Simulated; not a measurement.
C2H7BeS at 2 levels of theory: results, times and hardware

C2H7BeS has 11 atoms, and is taken here with a charge of +1 and with spin multiplicity 1. A run at the r²SCAN-D4/def2-SVP level (90 basis functions) needed 2.7 s, on 2 threads of an Intel Xeon at 2.5 GHz (Skylake/Cascade Lake). Every run below took under ten seconds.

Neighbour distances include: C–S 1.84 Å, Be–S 2.06 Å, C–C 1.52 Å, Be–C 2.14 Å. Single points, computed with an electronic-structure code. Each run used 2 threads of an Intel Xeon at 2.5 GHz (Skylake/Cascade Lake).

Method     Basis                    Energy (hartree)  Wall time  Notes
r²SCAN-D4  def2-SVP (90 functions)  −492.78018        2.7 s      no search from other starts
HF         STO-3G (31 functions)    −486.30295        0.32 s

No ratio is drawn from the two times, since the runs differ in settings.

The r²SCAN-D4/def2-SVP run was launched with:
    dft run input.yaml --threads 2 --pin off --max-ram 4350MiB --events-out events.jsonl --progress --plain --runs-dir runs

Each time is the wall time of a single run on a shared host, where other jobs can slow it. The times of the program are those of a development build of December 2026. Unless noted, its times include a search for a lower state from other starts. Results belong to these settings; their convergence is not shown here.
